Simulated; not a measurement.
Au3H6 at 3 levels of theory: results, times and hardware

Au3H6 has 9 atoms, and is taken here with a charge of +1 and with spin multiplicity 3, which need not be its ground state. A run at the PBE0-D4/def2-TZVP level (156 basis functions) took 4.9 s, on 4 threads of an Arm Neoverse V2.

Neighbour distances: Au–Au 2.69 to 2.75 Å, Au–H 1.60 to 1.94 Å. Single points, run with an electronic-structure code. Settings: def2-TZVP (156 functions); unrestricted; no search from other starts; core potential. Each run used 4 threads of an Arm Neoverse V2.

Method     Energy (hartree)  Wall time  Notes
PBE-D4     −410.56375        3.3 s      started from an earlier run
r²SCAN-D4  −410.62227        6.5 s      started from an earlier run
PBE0-D4    −410.41687        4.9 s

No ratio to PBE-D4 is drawn for r²SCAN-D4 or PBE0-D4, because of different settings or a start from an earlier run.

The PBE0-D4 run was launched with:
    dft run in.yaml --threads 4 --pin off --events-out ev --progress --plain --max-ram 3916MiB

Times are wall-clock times, each measured once on a host shared with other jobs, which makes it rough. The times of the program are those of a development build of December 2026. Results belong to these settings; their convergence is not shown here.
